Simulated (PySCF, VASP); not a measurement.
# How long does G₀W₀@PBE0 take for SiF2?

The system is SiF2 in a periodic box. A run at the G₀W₀@PBE0 level (3 atoms, 1×1×1 k mesh) took 18 s in PySCF, on 2 threads of an Intel Xeon at 2.7 GHz, building on an earlier run.

Cell: 3 atoms, edges of 11.000, 12.000 and 10.000 Å, angles of 90°. Single points, run with PySCF 2.14.0. Settings: Gaussian basis pob-tzvp-rev2 (all-electron); a 1×1×1 k mesh; no spin polarisation; integrals read from an earlier run. Hardware for each run: 2 threads of an Intel Xeon at 2.7 GHz.

| Method | Gap (eV) | Correlation energy (eV/atom) | Wall time | Notes |
| --- | --- | --- | --- | --- |
| RPA@PBE | – | −6.468 | 16 s | 7 frozen bands; time includes a second solve with a finite-size correction |
| G₀W₀@PBE0 | 11.50 | – | 18 s | 7 frozen bands |

No ratio is drawn from the two times, because of a start from an earlier run. The 11.50 eV of G₀W₀@PBE0 is a quasiparticle gap; its starting point has 6.26 eV.

The cell is the same as above. Single point with forces, computed with VASP 6.6.1. Settings: plane waves to 520 eV with PAW (F, Si); a 1×1×1 k mesh; no spin polarisation. AM05 result: gap 1.98 eV, largest force 0.632 eV/Å.

The forces show that the atoms are well away from equilibrium.

The G₀W₀@PBE0 run was launched with `OMP_NUM_THREADS=2 python -u run.py > log`.

Times are wall-clock times, each measured once on a host shared with other jobs, which makes it rough. Gaps lie between the cell's highest filled and lowest empty level on the k mesh. The results hold for the settings shown, and need not be converged.
